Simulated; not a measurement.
The cost of calculations on CHBO

CHBO (SMILES [B]1[CH-]O1) has 4 atoms, and is taken here with a charge of −1 and with spin multiplicity 2. A run at the r²SCAN-D4/def2-SVPD level (71 basis functions) finished in 2.8 s, on 1 thread of an Arm Neoverse V1. Every run below took under ten seconds.

Neighbour distances: C–O 1.61 Å, B–O 1.36 Å, B–C 1.51 Å, C–H 1.14 Å. Single points, computed with an electronic-structure code. Settings: unrestricted. Each one ran with 1 thread of an Arm Neoverse V1.

Method     Basis                     Energy (hartree)  Wall time  Notes
r²SCAN-D4  def2-SVPD (71 functions)  −138.47651        2.8 s      no search from other starts
HF         STO-3G (16 functions)     −135.84422        0.12 s

No cost ratio is given, since the runs differ in settings.

The r²SCAN-D4/def2-SVPD run was launched with:
    dft run input.yaml --threads 1 --pin off --max-ram 2610MiB --events-out events.jsonl --progress --plain --runs-dir runs

Times are wall-clock times, each measured once on a shared host, where other jobs can slow it. The times of the program are those of a development build of December 2026. Unless noted, its times include a search for a lower state from other starts. Results belong to these settings; their convergence is not shown here.
